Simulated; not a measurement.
Timings for SbTe2: PBE, RPA@PBE and more

SbTe2 has 3 atoms, and is taken here with a charge of +1 and with spin multiplicity 3, which need not be its ground state. A run at the RPA@PBE/def2-TZVP level (150 basis functions) needed 3.4 s, on 4 threads of an Intel Xeon Platinum 8488C (Sapphire Rapids), building on an earlier run.

Neighbour distances: Te–Te 2.67 Å, Sb–Te 2.80 Å. Single points, run with an electronic-structure code. Settings: unrestricted; no search from other starts. Hardware for each run: 4 threads of an Intel Xeon Platinum 8488C (Sapphire Rapids).

Method     Basis                      Energy (hartree)  Correlation energy (hartree)  Wall time  Notes
PBE-D4     def2-TZVP (150 functions)  −776.10753        –                             1.2 s      core potential; started from an earlier run
B97M-V     def2-TZVP (150 functions)  −776.08105        –                             4.4 s      core potential; started from an earlier run
r²SCAN-D4  def2-TZVP (150 functions)  −776.41489        –                             2.7 s      core potential; started from an earlier run
HF         STO-3G (81 functions)      −19345.53792      –                             1.1 s
B3LYP-D4   def2-TZVP (150 functions)  −776.37060        –                             2.1 s      core potential; started from an earlier run
HSE06-D4   def2-TZVP (150 functions)  −776.13910        –                             2.4 s      core potential; started from an earlier run
PBE0-D4    def2-TZVP (150 functions)  −776.14302        –                             2.4 s      core potential; started from an earlier run
MP2        def2-TZVP (150 functions)  −774.30984        −1.21596                      3.0 s      12 frozen orbitals; core potential; started from an earlier run
RPA@PBE    def2-TZVP (150 functions)  −774.59484        −1.54294                      3.4 s      12 frozen orbitals; core potential; started from an earlier run

No ratio to PBE-D4/def2-TZVP is drawn for the higher levels, because of a start from an earlier run.

The RPA@PBE/def2-TZVP run was launched with:
    dft run in.yaml --threads 4 --pin off --events-out ev --progress --plain --max-ram 3916MiB

Each time is the wall time of a single run on a host shared with other jobs, which makes it rough. The program was a development build of December 2026, and later builds may differ in speed. Results belong to these settings; their convergence is not shown here.
